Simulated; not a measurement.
# The cost of calculations on CH4BSn

CH4BSn has 7 atoms, and is taken here with a charge of −1 and with spin multiplicity 1. A run at the CCSD(T)/def2-TZVPPD level (198 basis functions) finished in 72 s, on 2 threads of an Arm Neoverse V2.

Neighbour distances: B–Sn 2.23 Å, B–C 1.41 Å, Sn–H 1.77 Å, C–H 1.09 Å. Single points, run with an electronic-structure code. Settings: def2-TZVPPD (198 functions); core potential. Each one ran with 2 threads of an Arm Neoverse V2.

| Method | Energy (hartree) | Correlation energy (hartree) | HOMO–LUMO gap (eV) | Wall time | Notes |
| --- | --- | --- | --- | --- | --- |
| PBE-D4 | −279.55640 | – | – | 2.4 s |  |
| r²SCAN-D4 | −279.69241 | – | – | 4.7 s |  |
| B3LYP-D4 | −279.75175 | – | – | 2.9 s |  |
| PBE0-D4 | −279.57406 | – | 4.16 | 2.3 s |  |
| ωB97M-V | −279.56388 | – | – | 9.0 s |  |
| CCSD(T) | −278.85251 | −0.65368 | – | 72 s | 6 frozen orbitals |

With matching settings and hardware, r²SCAN-D4 took about 2.0 times as long as PBE-D4, ωB97M-V about 3.8 times and CCSD(T) about 30 times.

The CCSD(T) run was launched with `dft run in.yaml --threads 2 --pin off --events-out ev --progress --plain --max-ram 4352MiB`.

Each time is the wall time of a single run on a host shared with other jobs, which makes it rough. The program was a development build of December 2026, and later builds may differ in speed. Unless noted, its times include a search for a lower state from other starts. Results belong to these settings; their convergence is not shown here.
